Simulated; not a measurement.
# How long does CCSD(T) take for CH10N2Si2?

CH10N2Si2 (SMILES CN[SiH2]N[SiH3]) has 15 atoms, and is taken here as neutral and with spin multiplicity 1. A run at the CCSD(T)/def2-SVP level (128 basis functions) needed 20 s, on 2 threads of an Intel Xeon at 2.7 GHz.

Neighbour distances include: Si–N 1.73 to 1.74 Å, C–N 1.45 Å, Si–H 1.49 to 1.50 Å, N–H 1.02 Å. Single points, computed with an electronic-structure code. Each one ran with 2 threads of an Intel Xeon at 2.7 GHz.
- MP2 (def2-TZVPP, 317 functions; 13 frozen orbitals): 13 s; energy −731.47038 hartree, correlation energy −0.85537 hartree
- CCSD(T) (def2-SVP, 128 functions; 13 frozen orbitals): 20 s; energy −731.00137 hartree, correlation energy −0.77472 hartree

No ratio is drawn from the two times, since the runs differ in settings.

Another geometry was used too. Neighbour distances include: Si–N 1.72 to 1.73 Å, C–N 1.44 Å, Si–H 1.46 to 1.47 Å, N–H 1.01 Å. Single point, run with an electronic-structure code. Settings: def2-SVP (128 functions); no search from other starts. r²SCAN-D4 took 2.5 s on 2 threads of an Intel Xeon at 2.7 GHz. Result: energy −732.22249 hartree.

The CCSD(T)/def2-SVP run was launched with `dft run input.yaml --threads 2 --pin off --max-ram 4350MiB --events-out events.jsonl --progress --plain --runs-dir runs`.

Each time is the wall time of a single run on a host shared with other jobs, which makes it rough. The program was a development build of December 2026, and later builds may differ in speed. Unless noted, its times include a search for a lower state from other starts. Results belong to these settings; their convergence is not shown here.
